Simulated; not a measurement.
# C2H6Be: results and run times by method

C2H6Be (SMILES [BeH][CH2]C) has 9 atoms, and is taken here as neutral and with spin multiplicity 1. A run at the CCSD(T)/def2-TZVPP level (165 basis functions) finished in 20 s, on 2 threads of an Intel Xeon at 2.7 GHz. Every run below took under a minute.

Neighbour distances: C–C 1.56 Å, Be–C 1.69 Å, C–H 1.11 to 1.12 Å, Be–H 1.34 Å. Single points, computed with an electronic-structure code. Each one ran with 2 threads of an Intel Xeon at 2.7 GHz.

| Method | Basis | Energy (hartree) | Correlation energy (hartree) | HOMO–LUMO gap (eV) | Dipole (D) | Wall time | Notes |
| --- | --- | --- | --- | --- | --- | --- | --- |
| PBE0 | def2-TZVPD (150 functions) | −94.44250 | – | 7.34 | 0.58 | 2.1 s | also forces |
| CCSD(T) | def2-TZVPP (165 functions) | −94.36635 | −0.49014 | – | – | 20 s | 2 frozen orbitals |

No cost ratio is given, since the runs differ in settings.

Another geometry was used too. Neighbour distances: C–C 1.54 Å, Be–C 1.73 Å, C–H 1.09 to 1.10 Å, Be–H 1.28 Å. Single point, run with an electronic-structure code. Settings: def2-SVP (67 functions); no search from other starts. r²SCAN-D4 took 0.83 s on 2 threads of an Intel Xeon at 2.7 GHz. Result: energy −94.39852 hartree.

The CCSD(T)/def2-TZVPP run was launched with `dft run input.yaml --threads 2 --pin off --max-ram 4350MiB --events-out events.jsonl --progress --plain --runs-dir runs`.

Each time is the wall time of a single run on a host shared with other jobs, which makes it rough. The program was a development build of December 2026, and later builds may differ in speed. Unless noted, its times include a search for a lower state from other starts. The results hold for the settings shown, and need not be converged.
